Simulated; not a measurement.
# HfNbCN: results and run times by method

The system is a crystal of composition HfNbCN. A run at the HSE06 level (4 atoms, 7×7×7 k mesh) needed 3.3 min, on 4 threads of an AMD EPYC (Zen 3).

Cell: 4 atoms, space group R3m, edges of 5.576 Å, angles of 33.4°, 11.68 Å³ per atom. Single points with forces, run with an electronic-structure code. Settings: no spin polarisation.

| Method | Basis | k mesh | Gap (eV) | Pressure (GPa) | Largest force (eV/Å) | Wall time | Hardware | Notes |
| --- | --- | --- | --- | --- | --- | --- | --- | --- |
| PBE | PAW, 420 eV | 10×10×10 | none | −1.6 | 0.274 | 11 s | 2 threads, Intel Xeon at 2.7 GHz | also stress |
| r²SCAN | PAW, 500 eV | 12×12×12 | none | −3.9 | 0.166 | 80 s | 1 thread, Intel Xeon Platinum 8375C (Ice Lake) | also stress, Bader charges and fields on a grid |
| HSE06 | PAW, 600 eV | 7×7×7 | none | – | 0.300 | 3.3 min | 4 threads, AMD EPYC (Zen 3) |  |

No ratio to PBE is drawn for r²SCAN or HSE06, since the runs differ in hardware and settings.

The HSE06 run was launched with `dft run input.yaml --threads 4 --pin off --max-ram 12288MiB --backend cpu --events-out ev --progress --plain --runs-dir out`.

Each time is the wall time of a single run on a shared host, where other jobs can slow it. The program was a development build of December 2026, and later builds may differ in speed. The results hold for the settings shown, and need not be converged.
